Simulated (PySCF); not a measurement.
# Timings for C7H6O4Se: LC-ωPBE and PBE0

C7H6O4Se (SMILES CC(=O)Oc1cc([SeH])cc(=O)o1) has 18 atoms, and is taken here as neutral and with spin multiplicity 1. An NMR calculation at the PBE0/6-31G* level (198 basis functions) finished in 49 s in PySCF, on 1 thread of an Arm Neoverse V1.

Neighbour distances include: C–Se 1.90 Å, C–O 1.19 to 1.40 Å, C–C 1.35 to 1.50 Å, Se–H 1.45 Å. NMR calculations, run with PySCF 2.14.0 (with in-house routines). Settings: 6-31G* (198 functions); density fitting. Hardware for each run: 1 thread of an Arm Neoverse V1.
- LC-ωPBE: 75 s; mean C shielding 79.6 ppm, mean H shielding 28.98 ppm, HOMO–LUMO gap 9.62 eV
- PBE0: 49 s; mean C shielding 78.4 ppm, mean H shielding 28.93 ppm, HOMO–LUMO gap 5.06 eV

No cost ratio is given, since the runs differ in settings.

Times are wall-clock times, each measured once on a host shared with other jobs, which makes it rough. The results hold for the settings shown, and need not be converged.
